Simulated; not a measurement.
# What HF and r²SCAN cost for C2H5O3

C2H5O3 (SMILES CO[C](O)O) has 10 atoms, and is taken here as neutral and with spin multiplicity 2. A run at the r²SCAN-D4/def2-SVP level (95 basis functions) took 2.0 s, on 2 threads of an Arm Neoverse V2.

Neighbour distances: C–O 1.38 to 1.41 Å, O–H 0.96 Å, C–H 1.09 Å. Single points, run with an electronic-structure code. Settings: unrestricted. Each run used 2 threads of an Arm Neoverse V2.
- r²SCAN-D4 (def2-SVP, 95 functions; no search from other starts): 2.0 s; energy −304.43502 hartree
- HF (STO-3G, 30 functions): 0.14 s; energy −299.19339 hartree

No cost ratio is given, since the runs differ in settings.

The r²SCAN-D4/def2-SVP run was launched with `dft run input.yaml --threads 2 --pin off --max-ram 4350MiB --events-out events.jsonl --progress --plain --runs-dir runs`.

Times are wall-clock times, each measured once on a host shared with other jobs, which makes it rough. The times of the program are those of a development build of December 2026. Unless noted, its times include a search for a lower state from other starts. Results belong to these settings; their convergence is not shown here.
